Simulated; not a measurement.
# Timings for Li16Nb15PO48: PBE, HSE06 and more

The system is a supercell of composition Li16Nb15PO48 with a charge of +1 per cell. A run at the HSE06 level (80 atoms, 1×1×1 k mesh) took 45 s, on one NVIDIA H100 GPU and 4 threads of an AMD EPYC 7R13 (Zen 3), building on an earlier run. Every run below took under a minute.

Cell: 80 atoms, edges of 11.101 Å, angles of 55.7°, 10.90 Å³ per atom. Single points with forces, computed with an electronic-structure code. Settings: spin-polarised; total moment held. Hardware for each run: one NVIDIA H100 GPU and 4 threads of an AMD EPYC 7R13 (Zen 3).

| Method | Basis | k mesh | Gap (eV) | Largest force (eV/Å) | Net moment (μB) | Wall time | Notes |
| --- | --- | --- | --- | --- | --- | --- | --- |
| PBE | PAW (an earlier set), 420 eV | 2×2×2 shifted | 0.93 | 0.182 | 1.00 | 27 s | started from an earlier run; also populations, field gradients and analysis of states |
| r²SCAN | PAW (an earlier set), 500 eV | 1×1×1 | 1.39 | 0.516 | 1.00 | 9.9 s |  |
| HSE06 | PAW (an earlier set), 420 eV | 1×1×1 | 2.57 | 0.931 | 1.00 | 45 s | started from an earlier run; also populations, field gradients and analysis of states |

No ratio to PBE is drawn for r²SCAN or HSE06, since the runs differ in settings.

Each time is the wall time of a single run on a host shared with other jobs, which makes it rough. Other jobs may have used the GPU too. The times of the program are those of a development build of December 2026. With spin, its times can include a search for a lower state. Gaps lie between the cell's highest filled and lowest empty level on the k mesh. The 1×1×1 mesh is coarse, and a denser one would cost more. The results hold for the settings shown, and need not be converged.
